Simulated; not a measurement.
# WIn63P64: results and run times by method

The system is a supercell of composition WIn63P64 with a charge of +1 per cell. A run at the HSE06 level (128 atoms, 1×1×1 shifted k mesh) needed 3.6 min, on one NVIDIA GB200 GPU and 8 threads of an Arm Neoverse V2. Every run below took under five minutes.

Cell: 128 atoms, edges of 16.626 Å, angles of 60°, 25.39 Å³ per atom. Single point with forces, populations and analysis of states, computed with an electronic-structure code. Settings: plane waves to 420 eV with PAW; a 1×1×1 shifted k mesh; no spin polarisation; symmetry off. HSE06 took 3.6 min on one NVIDIA GB200 GPU and 8 threads of an Arm Neoverse V2. Result: gap 0.69 eV, largest force 0.303 eV/Å.

Starting cell: 128 atoms, edges of 16.626 Å, angles of 60°, 25.39 Å³ per atom. Its atoms' positions may differ from those above. Relaxation of the atoms, computed with an electronic-structure code. Further output: populations. Settings: plane waves to 420 eV with PAW; a 1×1×1 shifted k mesh; no spin polarisation; symmetry off. PBEsol took 17 s on one NVIDIA GB200 GPU and 8 threads of an Arm Neoverse V2. Result: no gap.

The HSE06 run was launched with `dft run in.yaml --threads 8 --pin off --max-ram 118750MiB --runs-dir r --events-out ev --progress --plain --backend cuda --devices 0, --max-vram 170GiB`.

Times are wall-clock times, each measured once on a shared host, where other jobs can slow it. Other jobs may have used the GPU too. The program was a development build of December 2026, and later builds may differ in speed. Gaps lie between the cell's highest filled and lowest empty level on the k mesh. The 1×1×1 mesh is coarse, and a denser one would cost more. The results hold for the settings shown, and need not be converged.
